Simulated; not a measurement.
# Timings for ZnSnH3Cl: HF and r²SCAN

ZnSnH3Cl has 6 atoms, and is taken here as neutral and with spin multiplicity 1. A run at the r²SCAN-D4/def2-SVP level (90 basis functions) needed 1.6 s, on 2 threads of an Intel Xeon Platinum 8259CL (Cascade Lake). Every run below took under ten seconds.

Neighbour distances: Zn–Sn 3.24 Å, Sn–Cl 2.34 Å, Zn–H 1.48 to 1.64 Å. No bond of normal length joins ZnSnH2Cl and H, which come within 1.99 Å. Single points, run with an electronic-structure code. Each one ran with 2 threads of an Intel Xeon Platinum 8259CL (Cascade Lake).

| Method | Basis | Energy (hartree) | HOMO–LUMO gap (eV) | Wall time | Notes |
| --- | --- | --- | --- | --- | --- |
| r²SCAN-D4 | def2-SVP (90 functions) | −2455.32896 | 3.53 | 1.6 s | no search from other starts; core potential |
| HF | STO-3G (57 functions) | −8176.74541 | – | 9.3 s |  |

No ratio is drawn from the two times, since the runs differ in settings.

The r²SCAN-D4/def2-SVP run was launched with `dft run input.yaml --threads 2 --pin off --max-ram 4350MiB --events-out events.jsonl --progress --plain --runs-dir runs`.

Each time is the wall time of a single run on a shared host, where other jobs can slow it. The times of the program are those of a development build of December 2026. Unless noted, its times include a search for a lower state from other starts. The results hold for the settings shown, and need not be converged.
